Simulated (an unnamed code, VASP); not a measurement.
# Mg3W2: results and run times by method

The system is a crystal of composition Mg3W2. A run at the r²SCAN level (5 atoms, 5×5×3 k mesh) finished in 4.2 s in the unnamed code, on 1 thread of an Intel Xeon 6975P-C (Granite Rapids).

Cell: 5 atoms, space group P-3m1, edges of 4.230, 4.230 and 6.688 Å, angles of 90°, 90° and 120°, 20.73 Å³ per atom. Single point with forces, stress and fields on a grid, run with VASP 6.6.1. Settings: plane waves to 520 eV with PAW (Mg, W_sv); a 7×7×4 k mesh; no spin polarisation; PBE. Result: no gap, pressure 4.0 GPa, largest force 3.188 eV/Å.

The forces show that the atoms are well away from equilibrium.

Another cell: 5 atoms, space group P-3m1, edges of 4.166, 4.166 and 6.585 Å, angles of 90°, 90° and 60°, 19.80 Å³ per atom. Single point with forces, stress and fields on a grid, computed with the unnamed code. Settings: plane waves to 500 eV with PAW; a 5×5×3 k mesh; no spin polarisation. r²SCAN took 4.2 s on 1 thread of an Intel Xeon 6975P-C (Granite Rapids). Result: no gap, pressure 6.6 GPa, largest force 3.766 eV/Å.

The forces show that the atoms are well away from equilibrium.

The r²SCAN run was launched with `dft run input.yaml --threads 1 --pin off --max-ram 2560MiB --backend cpu --events-out ev --progress --plain --runs-dir out`.

Times are wall-clock times, each measured once on a shared host, where other jobs can slow it. The unnamed code was a development build of December 2026, and later builds may differ in speed. Results belong to these settings; their convergence is not shown here.
